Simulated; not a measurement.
How long does HSE06 take for Ca8Se3S5?

The system is a periodic cell of composition Ca8Se3S5. A run at the HSE06 level (64 atoms, 1×1×1 k mesh) needed 5.8 min, on 16 threads of an Intel Xeon Platinum 8259CL (Cascade Lake). Every run below took under ten minutes.

Cell: 64 atoms, space group P1, edges of 11.442 Å, angles of 90°, 23.41 Å³ per atom. Single points with forces, populations and analysis of states, run with an electronic-structure code. Settings: a 1×1×1 k mesh; no spin polarisation. Hardware for each run: 16 threads of an Intel Xeon Platinum 8259CL (Cascade Lake).

Method  Basis        Gap (eV)  Largest force (eV/Å)  Wall time
r²SCAN  PAW, 500 eV  2.50      0.039                 33 s
HSE06   PAW, 420 eV  3.07      0.029                 5.8 min

No cost ratio is given, since the runs differ in settings.

The HSE06 run was launched with:
    dft run in.yaml --threads 16 --pin off --max-ram 34200MiB --runs-dir r --events-out ev --progress --plain

Each time is the wall time of a single run on a host shared with other jobs, which makes it rough. The program was a development build of December 2026, and later builds may differ in speed. Gaps are read on the k mesh, which can miss the band edges. The results hold for the settings shown, and need not be converged.
